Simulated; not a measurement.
# What r²SCAN and MP2 cost for C3H3FO2

C3H3FO2 (SMILES O=CC1OC1F) has 9 atoms, and is taken here as neutral and with spin multiplicity 1. A run at the MP2/def2-TZVPP level (228 basis functions) finished in 12 s, on 2 threads of an AMD EPYC (Zen 3). Every run below took under a minute.

Neighbour distances: C–F 1.34 Å, C–O 1.20 to 1.44 Å, C–C 1.47 to 1.49 Å, C–H 1.10 to 1.12 Å. Single points, run with an electronic-structure code. Hardware for each run: 2 threads of an AMD EPYC (Zen 3).
- PBE0 (def2-TZVPD, 258 functions; also forces): 16 s; energy −366.11791 hartree, HOMO–LUMO gap 6.44 eV, dipole 2.23 D
- MP2 (def2-TZVPP, 228 functions; 6 frozen orbitals): 12 s; energy −365.78517 hartree, correlation energy −1.18038 hartree
- CCSD(T) (def2-SVP, 99 functions; 6 frozen orbitals): 19 s; energy −365.15483 hartree, correlation energy −0.99035 hartree

No ratio to PBE0/def2-TZVPD is drawn for MP2/def2-TZVPP or CCSD(T)/def2-SVP, since the runs differ in settings.

Another geometry was used too. Neighbour distances: C–F 1.35 Å, C–O 1.20 to 1.41 Å, C–C 1.48 to 1.49 Å, C–H 1.09 to 1.11 Å. Single point, computed with an electronic-structure code. Settings: def2-SVP (99 functions); no search from other starts. r²SCAN-D4 took 2.8 s on 2 threads of an AMD EPYC (Zen 3). Result: energy −365.88865 hartree, HOMO–LUMO gap 4.24 eV.

The MP2/def2-TZVPP run was launched with `dft run input.yaml --threads 2 --pin off --max-ram 5220MiB --events-out events.jsonl --progress --plain --runs-dir runs`.

Each time is the wall time of a single run on a shared host, where other jobs can slow it. The program was a development build of December 2026, and later builds may differ in speed. Unless noted, its times include a search for a lower state from other starts. Results belong to these settings; their convergence is not shown here.
